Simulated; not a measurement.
# How long does r²SCAN take for LaHTe?

The system is a crystal of composition LaHTe. A run at the r²SCAN level (6 atoms, 8×8×6 k mesh) finished in 20 s, on 1 thread of an Intel Xeon 6975P-C (Granite Rapids). Every run below took under a minute.

Cell: 6 atoms, space group P4/nmm, edges of 4.381, 4.381 and 7.102 Å, angles of 90°, 22.72 Å³ per atom. Single points with forces and stress, run with an electronic-structure code. Settings: an 8×8×6 k mesh; no spin polarisation. Each one ran with 1 thread of an Intel Xeon 6975P-C (Granite Rapids).

| Method | Basis | Gap (eV) | Pressure (GPa) | Largest force (eV/Å) | Wall time | Notes |
| --- | --- | --- | --- | --- | --- | --- |
| PBE | PAW, 420 eV | 0.14 | 0.0 | 0.001 | 51 s | also bands on a path, DOS, Bader charges, populations and fields on a grid |
| r²SCAN | PAW, 500 eV | 0.45 | 0.3 | 0.086 | 20 s |  |

No cost ratio is given, since the runs differ in settings.

The r²SCAN run was launched with `dft run input.yaml --threads 1 --pin off --max-ram 2560MiB --backend cpu --events-out ev --progress --plain --runs-dir out`.

Times are wall-clock times, each measured once on a host shared with other jobs, which makes it rough. The times of the program are those of a development build of December 2026. Gaps are read on the k mesh, which can miss the band edges. The results hold for the settings shown, and need not be converged.
